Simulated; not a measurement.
# What PBE and PBE0 cost for Na3O2

Na3O2 has 5 atoms, and is taken here with a charge of +1 and with spin multiplicity 1. A run at the PBE0-D4/def2-TZVP level (158 basis functions) took 1.6 s, on 4 threads of an Arm Neoverse V2, building on an earlier run.

Neighbour distances: Na–Na 2.98 Å, Na–O 2.17 Å. Single points, run with an electronic-structure code. Settings: def2-TZVP (158 functions); no search from other starts; started from an earlier run. Each one ran with 4 threads of an Arm Neoverse V2.
- PBE-D4: 1.2 s; energy −636.66568 hartree, HOMO–LUMO gap 0.10 eV
- r²SCAN-D4: 2.8 s; energy −636.99629 hartree, HOMO–LUMO gap 0.54 eV
- PBE0-D4: 1.6 s; energy −636.67136 hartree, HOMO–LUMO gap 2.97 eV

No ratio to PBE-D4 is drawn for r²SCAN-D4 or PBE0-D4, because of a start from an earlier run.

The PBE0-D4 run was launched with `dft run in.yaml --threads 4 --pin off --events-out ev --progress --plain --max-ram 3916MiB`.

Times are wall-clock times, each measured once on a host shared with other jobs, which makes it rough. The program was a development build of December 2026, and later builds may differ in speed. The results hold for the settings shown, and need not be converged.
